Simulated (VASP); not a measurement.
# Rb2ThSi3O9: results and run times by method

The system is a periodic cell of composition Rb2ThSi3O9. A run at the r²SCAN level (30 atoms, 4×4×3 k mesh) needed 33 min in VASP, with 1 MPI rank on an Intel Xeon 6975P-C (Granite Rapids).

Cell: 30 atoms, space group P6_3/m, edges of 7.306, 7.306 and 10.604 Å, angles of 90°, 90° and 120°, 16.34 Å³ per atom. Single points with forces and stress, computed with VASP 6.6.1. Settings: plane waves to 520 eV with PAW (O, Rb_sv, Si, Th); a 4×4×3 k mesh; no spin polarisation.
- PBE: 58 s on one NVIDIA H100 GPU and 1 MPI rank on an AMD EPYC 7R13 (Zen 3); gap 4.65 eV, pressure 2.3 GPa, largest force 0.045 eV/Å
- r²SCAN (also field gradients): 33 min with 1 MPI rank on an Intel Xeon 6975P-C (Granite Rapids); gap 5.23 eV, pressure −1.0 GPa, largest force 0.432 eV/Å

No ratio is drawn from the two times, since the runs differ in hardware and settings. The gap is 0.58 eV wider with r²SCAN than with PBE. The time of r²SCAN includes a first step with PBE, which took 9.0 min.

Each step of the r²SCAN run was launched with `mpirun -np 1 vasp_std > vasp.out`.

Times are wall-clock times, each measured once on a shared host, where other jobs can slow it. Gaps are read on the k mesh, which can miss the band edges. The results hold for the settings shown, and need not be converged.
